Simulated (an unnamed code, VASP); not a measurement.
# Sr2C: results and run times by method

The system is a crystal of composition Sr2C. A run at the HSE06 level (3 atoms, 4×4×4 k mesh) took 9.8 s in the unnamed code, on 4 threads of an Arm Neoverse N1.

Cell: 3 atoms, space group Fm-3m, edges of 4.752 Å, angles of 60°, 25.29 Å³ per atom. Single points with forces and stress, run with the unnamed code. Settings: no spin polarisation.

| Method | Basis | k mesh | Gap (eV) | Pressure (GPa) | Wall time | Hardware | Notes |
| --- | --- | --- | --- | --- | --- | --- | --- |
| PBE | PAW, 420 eV | 4×4×4 | none | 0.2 | 0.59 s | 4 threads, Arm Neoverse N1 |  |
| r²SCAN | PAW, 500 eV | 6×6×6 | 0.07 | 0.0 | 5.3 s | 2 threads, Arm Neoverse N1 | also bands on a path and fields on a grid |
| HSE06 | PAW, 420 eV | 4×4×4 | 0.35 | 0.2 | 9.8 s | 4 threads, Arm Neoverse N1 |  |
| PBE0 | PAW, 420 eV | 4×4×4 | 0.96 | 0.2 | 20 s | 2 threads, AMD EPYC 7B13 (Zen 3) | also bands on a path |

No ratio to PBE is drawn for r²SCAN, HSE06 or PBE0, because of different hardware or settings or a very short run. HSE06 gives a gap of 0.35 eV where PBE gives none.

The cell is the same as above. Single points, computed with VASP 6.6.1. Settings: a 4×4×4 k mesh; no spin polarisation.

| Method | Basis | Gap (eV) | Pressure (GPa) | Notes |
| --- | --- | --- | --- | --- |
| PBE | PAW (C, Sr_sv), 520 eV | none | 0.4 |  |
| r²SCAN | PAW (C, Sr_sv), 660 eV | 0.07 | 0.0 | also fields on a grid |
| HSE06 | PAW (C, Sr_sv), 520 eV | 0.37 | 0.4 |  |

HSE06 gives a gap of 0.37 eV where PBE gives none.

The starting cell is the same as above. Relaxation of cell and atoms, computed with the unnamed code. Further output: fields on a grid. Settings: plane waves to 420 eV with PAW; a 4×4×4 k mesh; no spin polarisation. HSE06 took 28 s on 2 threads of an AMD EPYC 7B13 (Zen 3). Result: relaxed volume 25.43 Å³/atom, gap 0.34 eV.

Starting cell: 3 atoms, space group Fm-3m, edges of 4.766 Å, angles of 60°, 25.52 Å³ per atom. Relaxations of cell and atoms, run with the unnamed code. Settings: a 6×6×6 k mesh; no spin polarisation. Hardware for each run: 2 threads of an AMD EPYC 7B13 (Zen 3).

| Method | Basis | Relaxed volume (Å³/atom) | Gap (eV) | Wall time | Notes |
| --- | --- | --- | --- | --- | --- |
| LDA | PAW, 420 eV | 23.04 | none | 3.5 s | also fields on a grid |
| r²SCAN | PAW, 500 eV | 25.29 | 0.07 | 5.7 s |  |

No cost ratio is given, since the runs differ in settings.

The HSE06 (unnamed code, single point) run was launched with `dft run input.yaml --threads 4 --pin off --max-ram 3686MiB --backend cpu --events-out ev --progress --plain --runs-dir out`.

Each time is the wall time of a single run on a host shared with other jobs, which makes it rough. The times of the unnamed code are those of a development build of December 2026. Gaps are read on the k mesh, which can miss the band edges. Results belong to these settings; their convergence is not shown here.
